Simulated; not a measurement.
# The cost of calculations on CH3Br

CH3Br has 5 atoms, and is taken here as neutral and with spin multiplicity 1. A run at the CCSD(T)/def2-TZVPP level (121 basis functions) took 13 s, on 2 threads of an Arm Neoverse V1. Every run below took under a minute.

Neighbour distances: C–Br 1.87 Å, Br–H 1.52 Å, C–H 1.09 Å. Single points, computed with an electronic-structure code. Settings: def2-TZVPP (121 functions). Hardware for each run: 2 threads of an Arm Neoverse V1.

| Method | Energy (hartree) | Correlation energy (hartree) | HOMO–LUMO gap (eV) | Wall time | Notes |
| --- | --- | --- | --- | --- | --- |
| PBE-D4 | −2613.49955 | – | – | 0.96 s |  |
| r²SCAN-D4 | −2613.89498 | – | – | 2.5 s |  |
| B3LYP-D4 | −2613.97219 | – | – | 1.3 s |  |
| PBE0-D4 | −2613.58723 | – | 5.04 | 1.3 s |  |
| ωB97M-V | −2613.75641 | – | – | 5.0 s |  |
| CCSD(T) | −2612.39360 | −0.51454 | – | 13 s | 10 frozen orbitals |

At the same numerical settings on the same kind of machine, ωB97M-V took about 2.0 times as long as r²SCAN-D4, and CCSD(T) about 5.1 times.

The CCSD(T) run was launched with `dft run in.yaml --threads 2 --pin off --events-out ev --progress --plain --max-ram 4352MiB`.

Times are wall-clock times, each measured once on a shared host, where other jobs can slow it. The program was a development build of December 2026, and later builds may differ in speed. Unless noted, its times include a search for a lower state from other starts. Results belong to these settings; their convergence is not shown here.
